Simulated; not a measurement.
# How long does B2PLYP take for Ba6O6?

Ba6O6 has 12 atoms, and is taken here as neutral and with spin multiplicity 3, which need not be its ground state. A run at the B2PLYP/def2-TZVP level (426 basis functions) finished in 3.7 min, on 4 threads of an Arm Neoverse V2, building on an earlier run. Every run below took under five minutes.

Neighbour distances: Ba–Ba 3.69 to 5.13 Å, Ba–O 2.34 to 2.66 Å, O–O 1.50 Å. Single points, computed with an electronic-structure code. Settings: def2-TZVP (426 functions); unrestricted; no search from other starts; core potential. Hardware for each run: 4 threads of an Arm Neoverse V2.

| Method | Energy (hartree) | Wall time | Notes |
| --- | --- | --- | --- |
| PBE-D4 | −604.73140 | 58 s | started from an earlier run |
| PBE0-D4 | −604.54726 | 2.3 min |  |
| B2PLYP | −604.21741 | 3.7 min | 6 frozen orbitals; started from an earlier run |

No ratio to PBE-D4 is drawn for PBE0-D4 or B2PLYP, because of different settings or a start from an earlier run.

The B2PLYP run was launched with `dft run in.yaml --threads 4 --pin off --events-out ev --progress --plain --max-ram 6963MiB`.

Each time is the wall time of a single run on a shared host, where other jobs can slow it. The times of the program are those of a development build of December 2026. The results hold for the settings shown, and need not be converged.
